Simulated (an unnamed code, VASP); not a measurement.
CsTlCl3 at 2 levels of theory: results, times and hardware

The system is a crystal of composition CsTlCl3. A relaxation of cell and atoms at the r²SCAN+rVV10 level (10 atoms, 4×4×4 k mesh) finished in 2.9 min in the unnamed code, on 4 threads of an Arm Neoverse V1.

Starting cell: 10 atoms, space group R-3c, edges of 7.697 Å, angles of 60.3°, 32.48 Å³ per atom. Relaxation of cell and atoms, run with the unnamed code. Settings: plane waves to 500 eV with PAW; a 4×4×4 k mesh; no spin polarisation. r²SCAN+rVV10 took 2.9 min on 4 threads of an Arm Neoverse V1. Result: relaxed volume 32.61 Å³/atom, no gap.

The cell is the same as at the start above. Single point with forces, stress and fields on a grid, run with VASP 6.6.1. Settings: plane waves to 500 eV with PAW (Cl, Cs_sv, Tl_d); a 4×4×4 k mesh; no spin polarisation; PBEsol with 1 MPI rank on an Intel Xeon. Result: no gap, pressure 0.0 GPa.

The r²SCAN+rVV10 run was launched with:
    dft run input.yaml --threads 4 --pin off --max-ram 4608MiB --backend cpu --events-out ev --progress --plain --runs-dir out

Times are wall-clock times, each measured once on a shared host, where other jobs can slow it. The unnamed code was a development build of December 2026, and later builds may differ in speed. The results hold for the settings shown, and need not be converged.
